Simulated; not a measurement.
# CH2BrSi: results and run times by method

CH2BrSi has 5 atoms, and is taken here with a charge of −1 and with spin multiplicity 1. A run at the CCSD(T)/def2-TZVPPD level (176 basis functions) finished in 19 s, on 2 threads of an Intel Xeon 6975P-C (Granite Rapids). Every run below took under a minute.

Neighbour distances: Si–Br 2.30 Å, Si–C 1.69 Å, Si–H 1.51 Å, C–H 1.10 Å. The geometry need not be a minimum. Single points, computed with an electronic-structure code. Settings: def2-TZVPPD (176 functions). Each one ran with 2 threads of an Intel Xeon 6975P-C (Granite Rapids).
- PBE-D4: 1.2 s; energy −2902.37491 hartree
- r²SCAN-D4: 2.0 s; energy −2902.89076 hartree
- B3LYP-D4: 1.9 s; energy −2903.01366 hartree
- PBE0-D4: 1.8 s; energy −2902.48656 hartree, HOMO–LUMO gap 4.14 eV
- ωB97M-V: 4.8 s; energy −2902.76896 hartree
- CCSD(T) (15 frozen orbitals): 19 s; energy −2900.97185 hartree, correlation energy −0.63014 hartree

With matching settings and hardware, r²SCAN-D4 took about 1.6 times as long as PBE-D4, ωB97M-V about 4.0 times and CCSD(T) about 15 times.

The CCSD(T) run was launched with `dft run in.yaml --threads 2 --pin off --events-out ev --progress --plain --max-ram 4352MiB`.

Times are wall-clock times, each measured once on a shared host, where other jobs can slow it. The times of the program are those of a development build of December 2026. Unless noted, its times include a search for a lower state from other starts. The results hold for the settings shown, and need not be converged.
